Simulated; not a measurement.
Timings for Au2Sn: PBE, RPA@PBE and more

Au2Sn has 3 atoms, and is taken here as neutral and with spin multiplicity 5, which need not be its ground state. A run at the RPA@PBE/def2-TZVP level (130 basis functions) took 4.6 s, on 4 threads of an Arm Neoverse V2, building on an earlier run. Every run below took under a minute.

Neighbour distances: Au–Sn 2.70 Å. Single points, run with an electronic-structure code. Settings: def2-TZVP (130 functions); unrestricted; no search from other starts; core potential; started from an earlier run. Each one ran with 4 threads of an Arm Neoverse V2.

Method     Energy (hartree)  Correlation energy (hartree)  Wall time  Notes
BLYP-D4    −485.65073        –                             2.3 s
PBE-D4     −485.80783        –                             1.9 s
B97M-V     −485.68356        –                             8.5 s
r²SCAN-D4  −485.91601        –                             4.2 s
PBE0-D4    −485.71772        –                             3.4 s
ωB97X-V    −485.59859        –                             13 s
B2PLYP     −485.11403        –                             4.4 s      4 frozen orbitals
RPA@PBE    −484.30507        −1.45803                      4.6 s      4 frozen orbitals

No ratio to PBE-D4 is drawn for the higher levels, because of a start from an earlier run.

The RPA@PBE run was launched with:
    dft run in.yaml --threads 4 --pin off --events-out ev --progress --plain --max-ram 3916MiB

Times are wall-clock times, each measured once on a host shared with other jobs, which makes it rough. The times of the program are those of a development build of December 2026. Results belong to these settings; their convergence is not shown here.
